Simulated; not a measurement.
# Timings for B4N3H6F: r²SCAN, CCSD(T) and more

B4N3H6F (SMILES BB1NBNB(F)N1) has 14 atoms, and is taken here as neutral and with spin multiplicity 1. A run at the CCSD(T)/def2-SVP level (142 basis functions) needed 38 s, on 2 threads of an Intel Xeon Platinum 8488C (Sapphire Rapids).

Neighbour distances include: B–F 1.35 Å, B–N 1.43 to 1.44 Å, B–B 1.70 Å, N–H 1.01 Å. Single points, computed with an electronic-structure code. Hardware for each run: 2 threads of an Intel Xeon Platinum 8488C (Sapphire Rapids).

| Method | Basis | Energy (hartree) | Correlation energy (hartree) | Wall time | Notes |
| --- | --- | --- | --- | --- | --- |
| MP2 | def2-TZVPP (332 functions) | −366.69952 | −1.23211 | 14 s | 8 frozen orbitals |
| CCSD(T) | def2-SVP (142 functions) | −366.12041 | −1.07311 | 38 s | 8 frozen orbitals |

No ratio is drawn from the two times, since the runs differ in settings.

Another geometry was used too. Neighbour distances include: B–F 1.35 Å, B–N 1.41 to 1.43 Å, B–B 1.66 Å, N–H 1.01 Å. Single point, computed with an electronic-structure code. Settings: def2-SVP (142 functions); no search from other starts. r²SCAN-D4 took 2.3 s on 2 threads of an Intel Xeon Platinum 8488C (Sapphire Rapids). Result: energy −366.91319 hartree, HOMO–LUMO gap 4.44 eV.

The CCSD(T)/def2-SVP run was launched with `dft run input.yaml --threads 2 --pin off --max-ram 5220MiB --events-out events.jsonl --progress --plain --runs-dir runs`.

Each time is the wall time of a single run on a host shared with other jobs, which makes it rough. The times of the program are those of a development build of December 2026. Unless noted, its times include a search for a lower state from other starts. Results belong to these settings; their convergence is not shown here.
